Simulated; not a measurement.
# Timings for Nb3: PBE, RPA@PBE and more

Nb3 has 3 atoms, and is taken here with a charge of −1 and with spin multiplicity 5, which need not be its ground state. A run at the RPA@PBE/def2-TZVPD level (120 basis functions) took 5.5 s, on 4 threads of an Arm Neoverse V1, building on an earlier run. Every run below took under five minutes.

Neighbour distances: Nb–Nb 2.34 Å. Single points, computed with an electronic-structure code. Settings: def2-TZVPD (120 functions); unrestricted; core potential; started from an earlier run. Each one ran with 4 threads of an Arm Neoverse V1.

| Method | Energy (hartree) | Correlation energy (hartree) | Wall time | Notes |
| --- | --- | --- | --- | --- |
| PBE-D4 | −170.88944 | – | 3.1 s | no search from other starts |
| revPBE-D4 | −170.97301 | – | 3.4 s | no search from other starts |
| r²SCAN-D4 | −170.86903 | – | 21 s | no search from other starts |
| BHLYP-D4 | −170.38670 | – | 16 s | no search from other starts |
| PBE0-D4 | −170.73210 | – | 15 s |  |
| ωB97M-V | −170.42330 | – | 80 s | no search from other starts |
| PBE-QIDH | −170.46430 | – | 13 s | no frozen orbitals; no search from other starts |
| RPA@PBE | −170.43365 | −1.70510 | 5.5 s | no frozen orbitals; no search from other starts |

No ratio to PBE-D4 is drawn for the higher levels, because of different settings or a start from an earlier run. The highest filled level lies above zero in at least one run, where the extra charge is then held only by the finite basis. ⟨S²⟩ of the unrestricted determinant reaches 7.59, against 6.00 for a pure spin state.

The RPA@PBE run was launched with `dft run in.yaml --threads 4 --pin off --events-out ev --progress --plain --max-ram 3916MiB`.

Times are wall-clock times, each measured once on a shared host, where other jobs can slow it. The program was a development build of December 2026, and later builds may differ in speed. Unless noted, its times include a search for a lower state from other starts. The results hold for the settings shown, and need not be converged.
